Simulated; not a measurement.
# C4H6Cl2O at 3 levels of theory: results, times and hardware

C4H6Cl2O (SMILES O=CCCC(Cl)Cl) has 13 atoms, and is taken here as neutral and with spin multiplicity 1. A run at the CCSD(T)/def2-SVP level (136 basis functions) finished in 22 s, on 4 threads of an Arm Neoverse V1. Every run below took under a minute.

Neighbour distances: C–Cl 1.79 to 1.80 Å, C–O 1.21 Å, C–C 1.50 to 1.52 Å, C–H 1.10 to 1.12 Å. Single points, computed with an electronic-structure code. Each run used 4 threads of an Arm Neoverse V1.

| Method | Basis | Energy (hartree) | Correlation energy (hartree) | Wall time | Notes |
| --- | --- | --- | --- | --- | --- |
| MP2 | def2-TZVPP (323 functions) | −1150.20919 | −1.27856 | 8.7 s | 15 frozen orbitals |
| CCSD(T) | def2-SVP (136 functions) | −1149.44736 | −1.09726 | 22 s | 15 frozen orbitals |

No cost ratio is given, since the runs differ in settings.

Another geometry was used too. Neighbour distances: C–Cl 1.78 Å, C–O 1.20 Å, C–C 1.50 to 1.53 Å, C–H 1.09 to 1.11 Å. Single point, computed with an electronic-structure code. Settings: def2-SVP (136 functions); no search from other starts. r²SCAN-D4 took 1.8 s on 4 threads of an Arm Neoverse V1. Result: energy −1151.00147 hartree.

The CCSD(T)/def2-SVP run was launched with `dft run input.yaml --threads 4 --pin off --max-ram 7830MiB --events-out events.jsonl --progress --plain --runs-dir runs`.

Times are wall-clock times, each measured once on a host shared with other jobs, which makes it rough. The program was a development build of December 2026, and later builds may differ in speed. Unless noted, its times include a search for a lower state from other starts. The results hold for the settings shown, and need not be converged.
